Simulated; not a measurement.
# ZrH3SO2F at 12 levels of theory: results, times and hardware

ZrH3SO2F (SMILES [OH][Zr]([OH])([F])[SH]) has 8 atoms, and is taken here as neutral and with spin multiplicity 1. A run at the CCSD(T)/def2-TZVPP level (233 basis functions) needed 1.9 min, on 4 threads of an Intel Xeon Platinum 8488C (Sapphire Rapids).

Neighbour distances include: Zr–S 2.47 Å, Zr–F 1.91 Å, Zr–O 1.90 to 1.91 Å, S–H 1.35 Å. Single points, run with an electronic-structure code. Settings: core potential. Each one ran with 4 threads of an Intel Xeon Platinum 8488C (Sapphire Rapids).

| Method | Basis | Energy (hartree) | Correlation energy (hartree) | HOMO–LUMO gap (eV) | Dipole (D) | Wall time | Notes |
| --- | --- | --- | --- | --- | --- | --- | --- |
| LDA | def2-TZVPP (233 functions) | −694.55988 | – | 4.38 | – | 1.0 s |  |
| BLYP-D4 | def2-TZVPP (233 functions) | −697.71166 | – | 4.39 | – | 1.9 s |  |
| B97M-V | def2-TZVPP (233 functions) | −697.57927 | – | 5.02 | – | 5.5 s |  |
| r²SCAN-D4 | def2-TZVPP (233 functions) | −697.64125 | – | 4.94 | 3.52 | 3.1 s | also forces |
| HSE06-D4 | def2-TZVPP (233 functions) | −697.32802 | – | 5.77 | – | 2.5 s |  |
| PBE0-D4 | def2-TZVPP (233 functions) | −697.34759 | – | 6.55 | – | 2.1 s |  |
| ωB97X-V | def2-TZVPP (233 functions) | −697.57311 | – | 10.70 | – | 5.5 s |  |
| B2PLYP | def2-TZVPP (233 functions) | −697.39691 | – | – | – | 3.8 s | 8 frozen orbitals |
| MP2 | def2-QZVPP (412 functions) | −696.80782 | −1.39512 | – | – | 11 s | 8 frozen orbitals |
| RPA@PBE | def2-TZVPP (233 functions) | −697.22149 | −1.92222 | – | – | 4.5 s | 8 frozen orbitals |
| CCSD(T) | def2-TZVPP (233 functions) | −696.71194 | −1.32678 | – | – | 1.9 min | 8 frozen orbitals |

With matching settings and hardware, B2PLYP/def2-TZVPP took about 3.8 times as long as LDA/def2-TZVPP, RPA@PBE/def2-TZVPP about 4.5 times and CCSD(T)/def2-TZVPP about 120 times. No ratio to LDA/def2-TZVPP is drawn for r²SCAN-D4/def2-TZVPP or MP2/def2-QZVPP, since the runs differ in settings.

Neighbour distances include: Zr–S 2.47 Å, Zr–F 1.91 Å, Zr–O 1.90 to 1.91 Å, S–H 1.35 Å. Single points, computed with an electronic-structure code. Settings: core potential.

| Method | Basis | Energy (hartree) | Correlation energy (hartree) | HOMO–LUMO gap (eV) | Dipole (D) | Wall time | Hardware | Notes |
| --- | --- | --- | --- | --- | --- | --- | --- | --- |
| PBE-D4 | def2-TZVPP (233 functions) | −697.35036 | – | 4.45 | 3.45 | 3.1 s | 2 threads, AMD EPYC 7R13 (Zen 3) | also forces |
| MP2 | def2-QZVPP (412 functions) | −696.80782 | −1.39511 | – | – | 3.0 s | 1 × NVIDIA H100 + 2 threads, AMD EPYC 7R13 (Zen 3) | 8 frozen orbitals |
| CCSD(T) | def2-TZVPP (233 functions) | −696.71194 | −1.32677 | – | – | 3.5 s | 1 × NVIDIA H100 + 2 threads, AMD EPYC 7R13 (Zen 3) | 8 frozen orbitals |

No ratio to PBE-D4/def2-TZVPP is drawn for MP2/def2-QZVPP or CCSD(T)/def2-TZVPP, since the runs differ in hardware and settings.

Neighbour distances at the start include: Zr–S 2.45 Å, Zr–F 1.88 Å, Zr–O 1.86 Å, S–H 1.34 Å. Geometry optimisation, run with an electronic-structure code. Settings: def2-TZVP (188 functions); core potential. PBE0-D4 took 27 s on one NVIDIA H100 GPU and 2 threads of an AMD EPYC 7R13 (Zen 3). Result: energy −697.33914 hartree, dipole 3.58 D.

The CCSD(T)/def2-TZVPP (CPU) run was launched with `dft run in.yaml --threads 4 --pin off --events-out ev --progress --plain --max-ram 10444MiB`.

Times are wall-clock times, each measured once on a host shared with other jobs, which makes it rough. Other jobs may have used the GPU too. The program was a development build of December 2026, and later builds may differ in speed. Unless noted, its times include a search for a lower state from other starts. The results hold for the settings shown, and need not be converged.
